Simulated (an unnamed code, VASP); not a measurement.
# Ga4Al4Sb8 at 2 levels of theory: results, times and hardware

The system is an interface cell of composition Ga4Al4Sb8. A run at the HSE06 level (16 atoms, 4×4×1 k mesh) finished in 2.8 min in the unnamed code, on one NVIDIA H100 GPU and 2 threads of an AMD EPYC 7R13 (Zen 3).

Cell: 16 atoms, edges of 4.323, 4.323 and 24.577 Å, angles of 90°. Single point with forces, populations and analysis of states, run with the unnamed code. Settings: plane waves to 420 eV with PAW; a 4×4×1 k mesh; no spin polarisation. HSE06 took 2.8 min on one NVIDIA H100 GPU and 2 threads of an AMD EPYC 7R13 (Zen 3). Result: gap 1.41 eV, largest force 0.054 eV/Å.

Another structure of this composition: 16 atoms, edges of 4.338, 6.134 and 17.359 Å, angles of 90°. Single point with forces and stress, computed with VASP 6.6.1. Settings: plane waves to 400 eV with PAW (Al, Ga_d, Sb); a 6×6×2 k mesh; no spin polarisation. PBEsol result: gap 0.60 eV, largest force 0.020 eV/Å.

The HSE06 run was launched with `dft run in.yaml --threads 2 --pin off --max-ram 30400MiB --runs-dir r --events-out ev --progress --plain --backend cuda --devices 0, --max-vram 18GiB`.

Times are wall-clock times, each measured once on a shared host, where other jobs can slow it. Other jobs may have used the GPU too. The unnamed code was a development build of December 2026, and later builds may differ in speed. Gaps lie between the cell's highest filled and lowest empty level on the k mesh. The results hold for the settings shown, and need not be converged.
